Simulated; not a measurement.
# CH10AlBSi2 at 2 levels of theory: results, times and hardware

CH10AlBSi2 has 15 atoms, and is taken here as neutral and with spin multiplicity 1. A run at the r²SCAN-D4/def2-SVP level (132 basis functions) took 3.6 s, on 2 threads of an Arm Neoverse V2. Every run below took under ten seconds.

Neighbour distances include: Si–C 1.90 Å, Al–C 2.03 Å, Al–B 2.32 Å, B–C 1.52 Å. Single points, computed with an electronic-structure code. Each run used 2 threads of an Arm Neoverse V2.
- r²SCAN-D4 (def2-SVP, 132 functions; no search from other starts): 3.6 s; energy −889.90937 hartree
- HF (STO-3G, 47 functions): 0.24 s; energy −877.81741 hartree

No cost ratio is given, since the runs differ in settings.

The r²SCAN-D4/def2-SVP run was launched with `dft run input.yaml --threads 2 --pin off --max-ram 4350MiB --events-out events.jsonl --progress --plain --runs-dir runs`.

Times are wall-clock times, each measured once on a shared host, where other jobs can slow it. The program was a development build of December 2026, and later builds may differ in speed. Unless noted, its times include a search for a lower state from other starts. The results hold for the settings shown, and need not be converged.
